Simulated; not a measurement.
# The cost of calculations on C4H7NSSi

C4H7NSSi (SMILES Nc1csc([SiH3])c1) has 14 atoms, and is taken here as neutral and with spin multiplicity 1. A run at the CCSD(T)/def2-SVP level (141 basis functions) needed 33 s, on 2 threads of an Intel Xeon Platinum 8488C (Sapphire Rapids). Every run below took under a minute.

Neighbour distances include: C–S 1.73 to 1.74 Å, Si–C 1.87 Å, C–N 1.40 Å, C–C 1.39 to 1.44 Å. Single points, run with an electronic-structure code. Each one ran with 2 threads of an Intel Xeon Platinum 8488C (Sapphire Rapids).

| Method | Basis | Energy (hartree) | Correlation energy (hartree) | Wall time | Notes |
| --- | --- | --- | --- | --- | --- |
| MP2 | def2-TZVPP (337 functions) | −897.68885 | −1.15054 | 17 s | 15 frozen orbitals |
| CCSD(T) | def2-SVP (141 functions) | −897.08580 | −1.02511 | 33 s | 15 frozen orbitals |

No ratio is drawn from the two times, since the runs differ in settings.

Another geometry was used too. Neighbour distances include: C–S 1.72 to 1.74 Å, Si–C 1.87 Å, C–N 1.39 Å, C–C 1.36 to 1.42 Å. Single point, computed with an electronic-structure code. Settings: def2-SVP (141 functions); no search from other starts. r²SCAN-D4 took 3.9 s on 2 threads of an Intel Xeon Platinum 8488C (Sapphire Rapids). Result: energy −898.51693 hartree, HOMO–LUMO gap 3.74 eV.

The CCSD(T)/def2-SVP run was launched with `dft run input.yaml --threads 2 --pin off --max-ram 5220MiB --events-out events.jsonl --progress --plain --runs-dir runs`.

Each time is the wall time of a single run on a host shared with other jobs, which makes it rough. The times of the program are those of a development build of December 2026. Unless noted, its times include a search for a lower state from other starts. The results hold for the settings shown, and need not be converged.
